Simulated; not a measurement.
# How long does r²SCAN take for AlBSiH5Cl?

AlBSiH5Cl has 9 atoms, and is taken here as neutral and with spin multiplicity 1. A run at the r²SCAN-D4/def2-SVP level (93 basis functions) took 1.9 s, on 2 threads of an Intel Xeon Platinum 8259CL (Cascade Lake). Every run below took under ten seconds.

Neighbour distances include: Si–Cl 2.65 Å, Al–Cl 2.18 Å, Al–Si 2.48 Å, Al–B 2.04 Å. Single points, computed with an electronic-structure code. Each run used 2 threads of an Intel Xeon Platinum 8259CL (Cascade Lake).

| Method | Basis | Energy (hartree) | HOMO–LUMO gap (eV) | Wall time | Notes |
| --- | --- | --- | --- | --- | --- |
| r²SCAN-D4 | def2-SVP (93 functions) | −1019.50972 | 1.98 | 1.9 s | no search from other starts |
| HF | STO-3G (37 functions) | −1006.46804 | – | 0.22 s |  |

No cost ratio is given, since the runs differ in settings.

The r²SCAN-D4/def2-SVP run was launched with `dft run input.yaml --threads 2 --pin off --max-ram 4350MiB --events-out events.jsonl --progress --plain --runs-dir runs`.

Each time is the wall time of a single run on a host shared with other jobs, which makes it rough. The program was a development build of December 2026, and later builds may differ in speed. Unless noted, its times include a search for a lower state from other starts. Results belong to these settings; their convergence is not shown here.
